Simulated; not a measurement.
# AlBSiH3OF: results and run times by method

AlBSiH3OF has 8 atoms, and is taken here as neutral and with spin multiplicity 1. A run at the r²SCAN-D4/def2-SVP level (93 basis functions) finished in 3.3 s, on 1 thread of an Arm Neoverse V1. Every run below took under ten seconds.

Neighbour distances include: Al–Si 2.87 Å, Al–F 1.67 Å, Si–O 1.51 Å, B–Si 1.91 Å. Single points, computed with an electronic-structure code. Hardware for each run: 1 thread of an Arm Neoverse V1.

| Method | Basis | Energy (hartree) | HOMO–LUMO gap (eV) | Wall time | Notes |
| --- | --- | --- | --- | --- | --- |
| r²SCAN-D4 | def2-SVP (93 functions) | −733.21497 | 4.01 | 3.3 s | no search from other starts |
| HF | STO-3G (36 functions) | −722.56576 | – | 0.24 s |  |

No ratio is drawn from the two times, since the runs differ in settings.

The r²SCAN-D4/def2-SVP run was launched with `dft run input.yaml --threads 1 --pin off --max-ram 2610MiB --events-out events.jsonl --progress --plain --runs-dir runs`.

Times are wall-clock times, each measured once on a host shared with other jobs, which makes it rough. The program was a development build of December 2026, and later builds may differ in speed. Unless noted, its times include a search for a lower state from other starts. Results belong to these settings; their convergence is not shown here.
